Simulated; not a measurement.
# Timings for CH6OSSi: BLYP, CCSD(T) and more

CH6OSSi (SMILES [SiH3]OCS) has 10 atoms, and is taken here as neutral and with spin multiplicity 1. A run at the CCSD(T)/def2-TZVPP level (230 basis functions) took 63 s, on 2 threads of an Intel Xeon Platinum 8581C (Emerald Rapids).

Neighbour distances include: Si–O 1.65 Å, C–S 1.80 Å, C–O 1.40 Å, S–H 1.34 Å. Single points, computed with an electronic-structure code. Each run used 2 threads of an Intel Xeon Platinum 8581C (Emerald Rapids).

| Method | Basis | Energy (hartree) | Correlation energy (hartree) | HOMO–LUMO gap (eV) | Dipole (D) | Wall time | Notes |
| --- | --- | --- | --- | --- | --- | --- | --- |
| BLYP-D4 | def2-TZVPP (230 functions) | −804.68155 | – | 5.10 | – | 1.6 s |  |
| revPBE-D4 | def2-TZVPP (230 functions) | −804.55905 | – | 5.21 | – | 1.6 s |  |
| B97M-V | def2-TZVPP (230 functions) | −804.51133 | – | 5.68 | – | 6.0 s |  |
| r²SCAN-D4 | def2-TZVPP (230 functions) | −804.59453 | – | 5.84 | 1.52 | 3.2 s | also forces |
| HSE06-D4 | def2-TZVPP (230 functions) | −804.30186 | – | 6.48 | – | 2.9 s |  |
| PBE0-D4 | def2-TZVPP (230 functions) | −804.32240 | – | 7.26 | – | 2.6 s |  |
| r²SCAN0-D4 | def2-TZVPP (230 functions) | −804.57248 | – | 7.70 | – | 3.9 s |  |
| B2PLYP | def2-TZVPP (230 functions) | −804.37526 | – | – | – | 5.5 s | 12 frozen orbitals |
| MP2 | def2-QZVPP (434 functions) | −803.57887 | −0.76900 | – | – | 20 s | 12 frozen orbitals |
| RPA@PBE | def2-TZVPP (230 functions) | −803.94209 | −1.21463 | – | – | 3.9 s | 12 frozen orbitals |
| CCSD(T) | def2-TZVPP (230 functions) | −803.57560 | −0.79231 | – | – | 63 s | 12 frozen orbitals |

At the same numerical settings on the same kind of machine, B2PLYP/def2-TZVPP took about 3.6 times as long as BLYP-D4/def2-TZVPP, RPA@PBE/def2-TZVPP about 2.5 times and CCSD(T)/def2-TZVPP about 41 times. No ratio to BLYP-D4/def2-TZVPP is drawn for r²SCAN-D4/def2-TZVPP or MP2/def2-QZVPP, since the runs differ in settings.

The CCSD(T)/def2-TZVPP run was launched with `dft run in.yaml --threads 2 --pin off --events-out ev --progress --plain --max-ram 4352MiB`.

Times are wall-clock times, each measured once on a shared host, where other jobs can slow it. The times of the program are those of a development build of December 2026. Unless noted, its times include a search for a lower state from other starts. The results hold for the settings shown, and need not be converged.
